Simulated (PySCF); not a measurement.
# C2H7PSi2: results and run times by method

C2H7PSi2 (SMILES C#C[SiH]([SiH3])P) has 12 atoms, and is taken here as neutral and with spin multiplicity 1. An NMR calculation at the PBE0/def2-SVP level (117 basis functions) took 18 s in PySCF, on 1 thread of an Intel Xeon Platinum 8488C (Sapphire Rapids). Every run below took under a minute.

Neighbour distances include: Si–P 2.26 Å, Si–Si 2.33 Å, Si–C 1.85 Å, C–C 1.20 Å. NMR calculations, run with PySCF 2.14.0 (with in-house routines). Settings: density fitting. Hardware for each run: 1 thread of an Intel Xeon Platinum 8488C (Sapphire Rapids).

| Method | Basis | Mean C shielding (ppm) | Mean H shielding (ppm) | HOMO–LUMO gap (eV) | Wall time | Notes |
| --- | --- | --- | --- | --- | --- | --- |
| BHandHLYP | def2-SVPD (168 functions) | 106.3 | 29.01 | 8.85 | 14 s | continuum solvent, dimethylsulfoxide |
| PBE0 | def2-SVP (117 functions) | 106.8 | 28.90 | 7.09 | 18 s | continuum solvent, benzene; also field gradients |

No ratio is drawn from the two times, since the runs differ in settings.

Each time is the wall time of a single run on a shared host, where other jobs can slow it. The results hold for the settings shown, and need not be converged.
